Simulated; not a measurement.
# C2H4FMg: results and run times by method

C2H4FMg has 8 atoms, and is taken here with a charge of +1 and with spin multiplicity 1. A run at the CCSD(T)/def2-TZVP level (149 basis functions) needed 87 s, on 1 thread of an Intel Xeon at 2.5 GHz (Skylake/Cascade Lake). Every run below took under five minutes.

Neighbour distances include: Mg–F 2.03 Å, Mg–C 2.06 Å, C–C 1.33 Å, F–H 0.94 Å. Single points, run with an electronic-structure code. Hardware for each run: 1 thread of an Intel Xeon at 2.5 GHz (Skylake/Cascade Lake).

| Method | Basis | Energy (hartree) | Correlation energy (hartree) | HOMO–LUMO gap (eV) | Wall time | Notes |
| --- | --- | --- | --- | --- | --- | --- |
| PBE0 | def2-TZVPD (185 functions) | −378.03230 | – | 4.80 | 14 s | also forces |
| CCSD(T) | def2-TZVP (149 functions) | −377.74496 | −0.81764 | – | 87 s | 4 frozen orbitals |

No cost ratio is given, since the runs differ in settings.

Another geometry was used too. Neighbour distances include: Mg–F 2.19 Å, Mg–C 2.08 Å, C–C 1.31 Å, F–H 0.95 Å. Single point, computed with an electronic-structure code. Settings: def2-SVP (80 functions); no search from other starts. r²SCAN-D4 took 3.6 s on 1 thread of an Intel Xeon at 2.5 GHz (Skylake/Cascade Lake). Result: energy −377.91984 hartree.

The CCSD(T)/def2-TZVP run was launched with `dft run input.yaml --threads 1 --pin off --max-ram 2610MiB --events-out events.jsonl --progress --plain --runs-dir runs`.

Each time is the wall time of a single run on a shared host, where other jobs can slow it. The program was a development build of December 2026, and later builds may differ in speed. Unless noted, its times include a search for a lower state from other starts. Results belong to these settings; their convergence is not shown here.
